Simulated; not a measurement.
# VAl4: results and run times by method

VAl4 has 5 atoms, and is taken here with a charge of +1 and with spin multiplicity 1. A run at the MP2/def2-TZVP level (193 basis functions) finished in 13 s, on 4 threads of an AMD EPYC 9B14, building on an earlier run. Every run below took under a minute.

Neighbour distances: V–Al 2.38 to 2.55 Å, Al–Al 2.76 Å. Single points, computed with an electronic-structure code. Settings: def2-TZVP (193 functions); no search from other starts; started from an earlier run. Hardware for each run: 4 threads of an AMD EPYC 9B14.

| Method | Energy (hartree) | Correlation energy (hartree) | HOMO–LUMO gap (eV) | Wall time | Notes |
| --- | --- | --- | --- | --- | --- |
| PBE-D4 | −1912.70799 | – | 0.08 | 2.1 s | also forces |
| r²SCAN-D4 | −1913.28542 | – | 0.44 | 4.1 s |  |
| PBE0-D4 | −1912.74447 | – | 2.23 | 6.5 s |  |
| r²SCAN0-D4 | −1913.19081 | – | 2.41 | 13 s |  |
| PBE-QIDH | −1912.22844 | – | – | 7.5 s | 25 frozen orbitals |
| MP2 | −1910.85809 | −0.74875 | – | 13 s | 25 frozen orbitals |

No ratio to PBE-D4 is drawn for the higher levels, since the runs differ in settings.

The MP2 run was launched with `dft run in.yaml --threads 4 --pin off --events-out ev --progress --plain --max-ram 4787MiB`.

Times are wall-clock times, each measured once on a host shared with other jobs, which makes it rough. The program was a development build of December 2026, and later builds may differ in speed. The results hold for the settings shown, and need not be converged.
